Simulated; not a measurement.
# How long does r²SCAN take for LiZnGe?

The system is a crystal of composition LiZnGe. A relaxation of cell and atoms at the r²SCAN level (9 atoms, 12×12×4 k mesh) took 5.3 min, on 1 thread of an Arm Neoverse V1. Every run below took under ten minutes.

Starting cell: 9 atoms, space group P-6m2, edges of 4.226, 4.226 and 9.336 Å, angles of 90°, 90° and 120°, 16.04 Å³ per atom. Relaxations of cell and atoms, run with an electronic-structure code. Settings: a 12×12×4 k mesh; no spin polarisation. Hardware for each run: 1 thread of an Arm Neoverse V1.

| Method | Basis | Relaxed volume (Å³/atom) | Gap (eV) | Wall time |
| --- | --- | --- | --- | --- |
| PBE | PAW, 420 eV | 16.63 | none | 4.1 min |
| r²SCAN | PAW, 500 eV | 16.09 | none | 5.3 min |

No ratio is drawn from the two times, since the runs differ in settings.

The r²SCAN run was launched with `dft run input.yaml --threads 1 --pin off --max-ram 2560MiB --backend cpu --events-out ev --progress --plain --runs-dir out`.

Each time is the wall time of a single run on a shared host, where other jobs can slow it. The times of the program are those of a development build of December 2026. Results belong to these settings; their convergence is not shown here.
